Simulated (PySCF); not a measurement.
# Timings for C6H11FO: BHandHLYP and PBE0

C6H11FO (SMILES CCOC1(F)CCC1) has 19 atoms, and is taken here as neutral and with spin multiplicity 1. A TDDFT calculation at the PBE0/def2-SVPD level (254 basis functions) needed 50 s in PySCF, on 1 thread of an Arm Neoverse V1.

Neighbour distances: C–F 1.40 Å, C–O 1.37 to 1.43 Å, C–C 1.52 to 1.54 Å, C–H 1.09 to 1.10 Å. TDDFT calculations with polarisability, run with PySCF 2.14.0 (with in-house routines). Settings: def2-SVPD (254 functions); density fitting. Each run used 1 thread of an Arm Neoverse V1.
- BHandHLYP (3 singlets and 5 triplets; also fields on a grid): 52 s; lowest singlet excitation 8.33 eV, HOMO–LUMO gap 10.62 eV
- PBE0 (6 singlets and 2 triplets): 50 s; lowest singlet excitation 7.53 eV, HOMO–LUMO gap 8.66 eV

No cost ratio is given, since the runs differ in settings.

Each time is the wall time of a single run on a host shared with other jobs, which makes it rough. Results belong to these settings; their convergence is not shown here.
